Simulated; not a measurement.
# The cost of calculations on GeSe2

The system is a crystal of composition GeSe2. A run at the r²SCAN level (6 atoms, 6×6×6 k mesh) needed 18 s, on 2 threads of an Arm Neoverse V1. Every run below took under a minute.

Cell: 6 atoms, space group I4_1/amd, edges of 6.343 Å, angles of 129.4°, 129.4° and 74.4°, 24.77 Å³ per atom. Single points with forces and stress, run with an electronic-structure code. Settings: a 6×6×6 k mesh; no spin polarisation. Each one ran with 2 threads of an Arm Neoverse V1.

| Method | Basis | Gap (eV) | Pressure (GPa) | Largest force (eV/Å) | Wall time | Notes |
| --- | --- | --- | --- | --- | --- | --- |
| PBE | PAW, 420 eV | none | 2.0 | 0.290 | 10 s | also bands on a path |
| r²SCAN | PAW, 500 eV | 0.18 | 0.0 | 0.000 | 18 s |  |

No ratio is drawn from the two times, since the runs differ in settings.

The r²SCAN run was launched with `dft run input.yaml --threads 2 --pin off --max-ram 3686MiB --backend cpu --events-out ev --progress --plain --runs-dir out`.

Each time is the wall time of a single run on a host shared with other jobs, which makes it rough. The times of the program are those of a development build of December 2026. Gaps are read on the k mesh, which can miss the band edges. The results hold for the settings shown, and need not be converged.
